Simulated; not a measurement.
# How long does r²SCAN take for AgBiS2?

The system is a crystal of composition AgBiS2. A relaxation of cell and atoms at the r²SCAN level (12 atoms, 8×8×2 k mesh) needed 3.5 min, on 2 threads of an Arm Neoverse V1, building on an earlier run. Every run below took under five minutes.

Starting cell: 12 atoms, space group P-3m1, edges of 4.036, 4.036 and 18.990 Å, angles of 90°, 90° and 120°, 22.32 Å³ per atom. Relaxation of cell and atoms, computed with an electronic-structure code. Further output: DOS, populations and fields on a grid. Settings: plane waves to 500 eV with PAW; an 8×8×2 k mesh; no spin polarisation; started from an earlier run. r²SCAN took 3.5 min on 2 threads of an Arm Neoverse V1. Result: relaxed volume 22.25 Å³/atom, gap 0.81 eV.

Starting cell: 12 atoms, space group P-3m1, edges of 4.070, 4.070 and 19.060 Å, angles of 90°, 90° and 120°, 22.79 Å³ per atom. Relaxation of cell and atoms, run with an electronic-structure code. Settings: plane waves to 420 eV with PAW; a 6×6×1 k mesh; no spin polarisation. PBE took 82 s on 1 thread of an Intel Xeon at 2.5 GHz (Skylake/Cascade Lake). Result: relaxed volume 22.64 Å³/atom, gap 0.65 eV.

The r²SCAN run was launched with `dft run input.yaml --threads 2 --pin off --max-ram 3584MiB --backend cpu --events-out ev --progress --plain --runs-dir out`.

Each time is the wall time of a single run on a host shared with other jobs, which makes it rough. The program was a development build of December 2026, and later builds may differ in speed. Gaps are read on the k mesh, which can miss the band edges. Results belong to these settings; their convergence is not shown here.
